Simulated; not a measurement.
# GdB6: results and run times by method

The system is a crystal of composition GdB6. A relaxation of cell and atoms at the r²SCAN level (7 atoms, 10×10×10 k mesh) took 61 s, on 1 thread of an AMD EPYC 9R14 (Zen 4).

Starting cell: 7 atoms, space group Pm-3m, edges of 4.101 Å, angles of 90°, 9.86 Å³ per atom. Relaxations of cell and atoms, computed with an electronic-structure code. Further output: populations. Settings: a 10×10×10 k mesh; spin-polarised.

| Method | Basis | Relaxed volume (Å³/atom) | Gap (eV) | Net moment (μB) | Wall time | Hardware | Notes |
| --- | --- | --- | --- | --- | --- | --- | --- |
| PBE | PAW, 420 eV | 9.94 | none | 6.74 | 62 s | 1 thread, Arm Neoverse V2 | also fields on a grid |
| r²SCAN | PAW, 500 eV | 9.85 | none | 6.93 | 61 s | 1 thread, AMD EPYC 9R14 (Zen 4) |  |

No ratio is drawn from the two times, since the runs differ in hardware and settings.

The r²SCAN run was launched with `dft run input.yaml --threads 1 --pin off --max-ram 2560MiB --backend cpu --events-out ev --progress --plain --runs-dir out`.

Times are wall-clock times, each measured once on a shared host, where other jobs can slow it. The program was a development build of December 2026, and later builds may differ in speed. With spin, its times can include a search for a lower state. Some runs may not have reached the lowest state. Results belong to these settings; their convergence is not shown here.
